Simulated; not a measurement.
# C3H8MgSn at 2 levels of theory: results, times and hardware

C3H8MgSn has 13 atoms, and is taken here as neutral and with spin multiplicity 3, which need not be its ground state. A run at the PBE0/def2-SVPD level (177 basis functions) needed 40 s, on 2 threads of an Intel Xeon at 2.5 GHz (Skylake/Cascade Lake). Every run below took under a minute.

Neighbour distances include: Mg–Sn 3.00 Å, Sn–C 2.31 Å, Mg–C 2.44 to 2.69 Å, C–C 1.37 to 1.45 Å. Single point, run with an electronic-structure code. Settings: def2-SVPD (177 functions); unrestricted; core potential. PBE0 took 40 s on 2 threads of an Intel Xeon at 2.5 GHz (Skylake/Cascade Lake). Result: energy −532.96161 hartree.

Another geometry was used too. Neighbour distances include: Mg–Sn 2.90 Å, Sn–C 2.31 Å, Mg–C 2.56 to 2.59 Å, C–C 1.34 to 1.46 Å. Single point, computed with an electronic-structure code. Settings: def2-SVP (126 functions); unrestricted; no search from other starts; core potential. r²SCAN-D4 took 15 s on 2 threads of an Intel Xeon at 2.5 GHz (Skylake/Cascade Lake). Result: energy −533.17004 hartree.

The PBE0/def2-SVPD run was launched with `dft run input.yaml --threads 2 --pin off --max-ram 4350MiB --events-out events.jsonl --progress --plain --runs-dir runs`.

Times are wall-clock times, each measured once on a shared host, where other jobs can slow it. The program was a development build of December 2026, and later builds may differ in speed. Unless noted, its times include a search for a lower state from other starts. Results belong to these settings; their convergence is not shown here.
